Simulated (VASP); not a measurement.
The cost of calculations on Na2YCPO7

The system is a periodic cell of composition Na2YCPO7. A run at the r²SCAN level (24 atoms, 4×3×3 k mesh) needed 7.8 min in VASP, on one NVIDIA H100 GPU and 1 MPI rank on an AMD EPYC 7R13 (Zen 3). Every run below took under ten minutes.

Cell: 24 atoms, space group P2_1/m, edges of 5.226, 7.004 and 9.287 Å, angles of 90°, 90.7° and 90°, 14.16 Å³ per atom. Single points with forces, stress and field gradients, computed with VASP 6.6.1. Settings: a 4×3×3 k mesh; no spin polarisation. Each run used one NVIDIA H100 GPU and 1 MPI rank on an AMD EPYC 7R13 (Zen 3).

Method  Basis                               Gap (eV)  Pressure (GPa)  Largest force (eV/Å)  Wall time
PBE     PAW (C, Na_pv, O, P, Y_sv), 520 eV  4.59      −0.3            0.236                 1.7 min
r²SCAN  PAW (C, Na_pv, O, P, Y_sv), 580 eV  5.17      −4.1            0.677                 7.8 min

No cost ratio is given, since the runs differ in settings. The time of r²SCAN includes a first step with PBE, which took 1.7 min. A busy host probably lengthened the runs of PBE and r²SCAN.

Each step of the r²SCAN run was launched with:
    mpirun -np 1 vasp_std > vasp.out

Each time is the wall time of a single run on a host shared with other jobs, which makes it rough. Other jobs may have used the GPU too. Gaps are read on the k mesh, which can miss the band edges. Results belong to these settings; their convergence is not shown here.
